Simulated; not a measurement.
# Timings for Si2H2: PBE, CCSDT(Q) and more

Si2H2 has 4 atoms, and is taken here with a charge of +1 and with spin multiplicity 2. A run at the CCSDT(Q)/cc-pVTZ level (96 basis functions) finished in 17 s, on one NVIDIA H100 GPU and 2 threads of an AMD EPYC 7R13 (Zen 3).

Neighbour distances: Si–Si 2.19 Å, Si–H 1.49 Å. Single points, computed with an electronic-structure code.

| Method | Basis | Energy (hartree) | Correlation energy (hartree) | Wall time | Hardware | Notes |
| --- | --- | --- | --- | --- | --- | --- |
| BLYP | def2-QZVPP (200 functions) | −579.83087 | – | 4.9 s | 1 × NVIDIA H100 + 2 threads, AMD EPYC 7R13 (Zen 3) | unrestricted |
| PBE | def2-QZVPP (200 functions) | −579.52179 | – | 4.6 s | 1 × NVIDIA H100 + 2 threads, AMD EPYC 7R13 (Zen 3) | unrestricted |
| B97M-V | def2-QZVPP (200 functions) | −579.67082 | – | 7.5 s | 1 × NVIDIA H100 + 2 threads, AMD EPYC 7R13 (Zen 3) | unrestricted |
| r²SCAN | def2-QZVPP (200 functions) | −579.75823 | – | 5.0 s | 1 × NVIDIA H100 + 2 threads, AMD EPYC 7R13 (Zen 3) | unrestricted |
| HF | def2-QZVPP (200 functions) | −578.70421 | – | 21 s | 1 thread, AMD EPYC 7R13 (Zen 3) | unrestricted |
| B3LYP | def2-QZVPP (200 functions) | −579.86416 | – | 2.6 s | 1 × NVIDIA H100 + 2 threads, AMD EPYC 7R13 (Zen 3) | unrestricted |
| PBE0 | def2-QZVPP (200 functions) | −579.57141 | – | 4.3 s | 1 × NVIDIA H100 + 2 threads, AMD EPYC 7R13 (Zen 3) | unrestricted |
| ωB97M-V | def2-QZVPP (200 functions) | −579.77419 | – | 3.5 s | 1 × NVIDIA H100 + 2 threads, AMD EPYC 7R13 (Zen 3) | unrestricted |
| B2PLYP | def2-QZVPP (200 functions) | −579.57940 | – | 3.6 s | 1 × NVIDIA H100 + 2 threads, AMD EPYC 7R13 (Zen 3) | 10 frozen orbitals; unrestricted |
| RPA@PBE | cc-pVTZ (96 functions) | −579.04088 | −0.37343 | 5.5 s | 1 × NVIDIA H100 + 2 threads, AMD EPYC 7R13 (Zen 3) | 10 frozen orbitals; unrestricted |
| CCSD(T) | def2-QZVPP (200 functions) | −578.92803 | −0.22381 | 19 s | 1 × NVIDIA H100 + 2 threads, AMD EPYC 7R13 (Zen 3) | 10 frozen orbitals; unrestricted |
| CCSDT(Q) | cc-pVTZ (96 functions) | −578.91039 | −0.21996 | 17 s | 1 × NVIDIA H100 + 2 threads, AMD EPYC 7R13 (Zen 3) | 10 frozen orbitals; restricted open-shell |
| CCSDTQ | cc-pVDZ (46 functions) | −578.85348 | −0.18623 | 31 s | 1 × NVIDIA H100 + 2 threads, AMD EPYC 7R13 (Zen 3) | 10 frozen orbitals; restricted open-shell |
| full CI | 6-31G (30 functions) | −578.68396 | – | 14 s | 1 × NVIDIA H100 + 2 threads, AMD EPYC 7R13 (Zen 3) | 10 frozen orbitals; restricted open-shell |

No ratio to PBE/def2-QZVPP is drawn for the higher levels, because of different settings or searches for a lower state. ⟨S²⟩ of the unrestricted determinant reaches 1.05, against 0.75 for a pure spin state. The T1 diagnostic reaches 0.077, so coupled cluster is less dependable here than usual.

The CCSDT(Q)/cc-pVTZ run was launched with `dft run in.yaml --threads 2 --pin off --events-out ev --progress --plain --max-ram 24576MiB --backend cuda --devices 0, --max-vram 18GiB`.

Each time is the wall time of a single run on a host shared with other jobs, which makes it rough. Other jobs may have used the GPU too. The program was a development build of December 2026, and later builds may differ in speed. Unless noted, its times include a search for a lower state from other starts. The results hold for the settings shown, and need not be converged.
